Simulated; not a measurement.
# Timings for C4H6GeOS: r²SCAN, CCSD(T) and more

C4H6GeOS (SMILES Oc1csc[c]1[GeH3]) has 13 atoms, and is taken here as neutral and with spin multiplicity 1. A run at the CCSD(T)/def2-SVP level (150 basis functions) took 2.0 min, on 2 threads of an Intel Xeon at 2.5 GHz (Skylake/Cascade Lake). Every run below took under five minutes.

Neighbour distances include: Ge–C 1.95 Å, C–S 1.73 to 1.74 Å, C–O 1.36 Å, C–C 1.38 to 1.44 Å. Single points, computed with an electronic-structure code. Each run used 2 threads of an Intel Xeon at 2.5 GHz (Skylake/Cascade Lake).

| Method | Basis | Energy (hartree) | Correlation energy (hartree) | Wall time | Notes |
| --- | --- | --- | --- | --- | --- |
| MP2 | def2-TZVPP (329 functions) | −2704.10210 | −1.30986 | 53 s | 19 frozen orbitals |
| CCSD(T) | def2-SVP (150 functions) | −2703.28293 | −1.15773 | 2.0 min | 19 frozen orbitals |

No cost ratio is given, since the runs differ in settings.

Another geometry was used too. Neighbour distances include: Ge–C 1.93 Å, C–S 1.72 to 1.73 Å, C–O 1.36 Å, C–C 1.35 to 1.42 Å. Single point, run with an electronic-structure code. Settings: def2-SVP (150 functions); no search from other starts. r²SCAN-D4 took 6.6 s on 2 threads of an Intel Xeon at 2.5 GHz (Skylake/Cascade Lake). Result: energy −2705.71518 hartree, HOMO–LUMO gap 4.48 eV.

The CCSD(T)/def2-SVP run was launched with `dft run input.yaml --threads 2 --pin off --max-ram 5220MiB --events-out events.jsonl --progress --plain --runs-dir runs`.

Times are wall-clock times, each measured once on a host shared with other jobs, which makes it rough. The times of the program are those of a development build of December 2026. Unless noted, its times include a search for a lower state from other starts. The results hold for the settings shown, and need not be converged.
